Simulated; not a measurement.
# The cost of calculations on C8H20N2O2W

C8H20N2O2W has 33 atoms, and is taken here as neutral and with spin multiplicity 3, which need not be its ground state. A run at the PBE0-D4/def2-SVP level (300 basis functions) took 39 s, on 4 threads of an Arm Neoverse V1.

Neighbour distances include: W–O 1.90 Å, W–N 1.77 Å, C–O 1.44 Å, C–C 1.53 Å. Single points, run with an electronic-structure code. Settings: unrestricted; no search from other starts; core potential. Hardware for each run: 4 threads of an Arm Neoverse V1.

| Method | Basis | Energy (hartree) | Dipole (D) | Wall time | Notes |
| --- | --- | --- | --- | --- | --- |
| PBE-D4 | def2-SVP (300 functions) | −642.86803 | – | 19 s | started from an earlier run |
| r²SCAN-D4 | def2-SVP (300 functions) | −643.23125 | – | 42 s | started from an earlier run |
| HF | def2-mTZVP (334 functions) | −639.70462 | 2.26 | 53 s | also forces |
| PBE0-D4 | def2-SVP (300 functions) | −642.85515 | – | 39 s |  |

No ratio to PBE-D4/def2-SVP is drawn for r²SCAN-D4/def2-SVP or PBE0-D4/def2-SVP, because of different settings or a start from an earlier run.

The PBE0-D4/def2-SVP run was launched with `dft run in.yaml --threads 4 --pin off --events-out ev --progress --plain --max-ram 6963MiB`.

Each time is the wall time of a single run on a host shared with other jobs, which makes it rough. The times of the program are those of a development build of December 2026. Results belong to these settings; their convergence is not shown here.
